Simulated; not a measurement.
# Timings for C4H7FS2: HF and r²SCAN

C4H7FS2 (SMILES FCCC1CSS1) has 14 atoms, and is taken here as neutral and with spin multiplicity 1. A run at the r²SCAN-D4/def2-SVP level (141 basis functions) took 0.64 s, on 4 threads of an AMD EPYC 9R45 (Zen 5). Every run below took under ten seconds.

Neighbour distances include: S–S 2.09 Å, C–S 1.83 to 1.85 Å, C–F 1.37 Å, C–C 1.52 to 1.53 Å. Single points, computed with an electronic-structure code. Hardware for each run: 4 threads of an AMD EPYC 9R45 (Zen 5).

| Method | Basis | Energy (hartree) | Wall time | Notes |
| --- | --- | --- | --- | --- |
| r²SCAN-D4 | def2-SVP (141 functions) | −1052.20028 | 0.64 s | no search from other starts |
| HF | STO-3G (50 functions) | −1038.08927 | 0.12 s |  |

No cost ratio is given, since the runs differ in settings.

The r²SCAN-D4/def2-SVP run was launched with `dft run input.yaml --threads 4 --pin off --max-ram 7830MiB --events-out events.jsonl --progress --plain --runs-dir runs`.

Each time is the wall time of a single run on a host shared with other jobs, which makes it rough. The times of the program are those of a development build of December 2026. Unless noted, its times include a search for a lower state from other starts. The results hold for the settings shown, and need not be converged.
